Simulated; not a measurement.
# The cost of calculations on CH5BeNS

CH5BeNS (SMILES C[S][Be][NH2]) has 9 atoms, and is taken here as neutral and with spin multiplicity 1. A run at the CCSD(T)/def2-TZVP level (148 basis functions) finished in 23 s, on 2 threads of an AMD EPYC 7R43 (Zen 3).

Neighbour distances include: C–S 1.83 Å, Be–S 1.90 Å, Be–N 1.50 Å, N–H 1.01 Å. Single points, run with an electronic-structure code. Each one ran with 2 threads of an AMD EPYC 7R43 (Zen 3).

| Method | Basis | Energy (hartree) | Correlation energy (hartree) | HOMO–LUMO gap (eV) | Dipole (D) | Wall time | Notes |
| --- | --- | --- | --- | --- | --- | --- | --- |
| PBE0 | def2-TZVPD (187 functions) | −508.65495 | – | 6.48 | 1.99 | 5.1 s | also forces |
| CCSD(T) | def2-TZVP (148 functions) | −508.21651 | −0.69072 | – | – | 23 s | 7 frozen orbitals |

No cost ratio is given, since the runs differ in settings.

Another geometry was used too. Neighbour distances include: C–S 1.83 Å, Be–S 1.92 Å, Be–N 1.50 Å, N–H 1.01 Å. Single point, computed with an electronic-structure code. Settings: def2-SVP (80 functions); no search from other starts. r²SCAN-D4 took 1.5 s on 2 threads of an AMD EPYC 7R43 (Zen 3). Result: energy −508.57165 hartree.

The CCSD(T)/def2-TZVP run was launched with `dft run input.yaml --threads 2 --pin off --max-ram 4350MiB --events-out events.jsonl --progress --plain --runs-dir runs`.

Each time is the wall time of a single run on a host shared with other jobs, which makes it rough. The program was a development build of December 2026, and later builds may differ in speed. Unless noted, its times include a search for a lower state from other starts. Results belong to these settings; their convergence is not shown here.
